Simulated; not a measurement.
# BSi2H3 at 2 levels of theory: results, times and hardware

BSi2H3 has 6 atoms, and is taken here as neutral and with spin multiplicity 1. A run at the r²SCAN-D4/def2-SVP level (65 basis functions) needed 7.2 s, on 1 thread of an Intel Xeon at 2.5 GHz (Skylake/Cascade Lake). Every run below took under ten seconds.

Neighbour distances: Si–Si 2.20 Å, B–Si 1.99 Å, B–H 1.21 Å. Single points, run with an electronic-structure code. Each run used 1 thread of an Intel Xeon at 2.5 GHz (Skylake/Cascade Lake).
- r²SCAN-D4 (def2-SVP, 65 functions; no search from other starts): 7.2 s; energy −605.18493 hartree
- HF (STO-3G, 26 functions): 3.3 s; energy −597.09989 hartree

No ratio is drawn from the two times, since the runs differ in settings. A busy host probably lengthened the runs of r²SCAN-D4/def2-SVP and HF/STO-3G.

The r²SCAN-D4/def2-SVP run was launched with `dft run input.yaml --threads 1 --pin off --max-ram 2610MiB --events-out events.jsonl --progress --plain --runs-dir runs`.

Each time is the wall time of a single run on a shared host, where other jobs can slow it. The times of the program are those of a development build of December 2026. Unless noted, its times include a search for a lower state from other starts. The results hold for the settings shown, and need not be converged.
